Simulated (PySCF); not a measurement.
Timings for CH4AlBrOS: PBE, PBE0 and more

CH4AlBrOS (SMILES C[O][Al]([SH])[Br]) has 9 atoms, and is taken here as neutral and with spin multiplicity 1. A run at the PBE0/def2-SVP level (116 basis functions) needed 75 s in PySCF, on 1 thread of an Intel Xeon at 2.7 GHz.

Neighbour distances include: Al–Br 2.25 Å, Al–S 2.16 Å, Al–O 1.67 Å, C–O 1.40 Å. Single points with forces, computed with PySCF 2.14.0. Each one ran with 1 thread of an Intel Xeon at 2.7 GHz.

Method  Basis                     Energy (hartree)  HOMO–LUMO gap (eV)  Dipole (D)  Wall time  Notes
PBE     6-311G** (156 functions)  −3329.84660       5.01                2.28        2.2 min
HF      def2-SVP (116 functions)  −3326.49171       13.09               2.27        23 s
B3LYP   6-31G* (111 functions)    −3330.39888       6.57                2.34        86 s       Cartesian functions
PBE0    def2-SVP (116 functions)  −3329.39264       7.23                2.12        75 s

With matching settings and hardware, PBE0/def2-SVP took about 3.3 times as long as HF/def2-SVP. No ratio to HF/def2-SVP is drawn for B3LYP/6-31G*, since the runs differ in settings.

The PBE0/def2-SVP run was launched with:
    OMP_NUM_THREADS=1 python job.py

Each time is the wall time of a single run on a host shared with other jobs, which makes it rough. The results hold for the settings shown, and need not be converged.
